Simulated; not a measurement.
# Timings for C5H7FN2O: r²SCAN, CCSD(T) and more

C5H7FN2O (SMILES COCn1cnc(F)c1) has 16 atoms, and is taken here as neutral and with spin multiplicity 1. A run at the CCSD(T)/def2-SVP level (161 basis functions) needed 90 s, on 4 threads of an Arm Neoverse V1. Every run below took under five minutes.

Neighbour distances include: C–F 1.33 Å, C–O 1.39 to 1.41 Å, C–N 1.32 to 1.45 Å, C–C 1.38 Å. Single points, run with an electronic-structure code. Each run used 4 threads of an Arm Neoverse V1.

| Method | Basis | Energy (hartree) | Correlation energy (hartree) | Wall time | Notes |
| --- | --- | --- | --- | --- | --- |
| MP2 | def2-TZVPP (377 functions) | −478.46132 | −1.69491 | 16 s | 9 frozen orbitals |
| CCSD(T) | def2-SVP (161 functions) | −477.66758 | −1.45407 | 90 s | 9 frozen orbitals |

No cost ratio is given, since the runs differ in settings.

Another geometry was used too. Neighbour distances include: C–F 1.33 Å, C–O 1.39 to 1.41 Å, C–N 1.30 to 1.44 Å, C–C 1.37 Å. Single point, computed with an electronic-structure code. Settings: def2-SVP (161 functions); no search from other starts. r²SCAN-D4 took 2.8 s on 4 threads of an Arm Neoverse V1. Result: energy −478.67724 hartree.

The CCSD(T)/def2-SVP run was launched with `dft run input.yaml --threads 4 --pin off --max-ram 7830MiB --events-out events.jsonl --progress --plain --runs-dir runs`.

Times are wall-clock times, each measured once on a host shared with other jobs, which makes it rough. The program was a development build of December 2026, and later builds may differ in speed. Unless noted, its times include a search for a lower state from other starts. The results hold for the settings shown, and need not be converged.
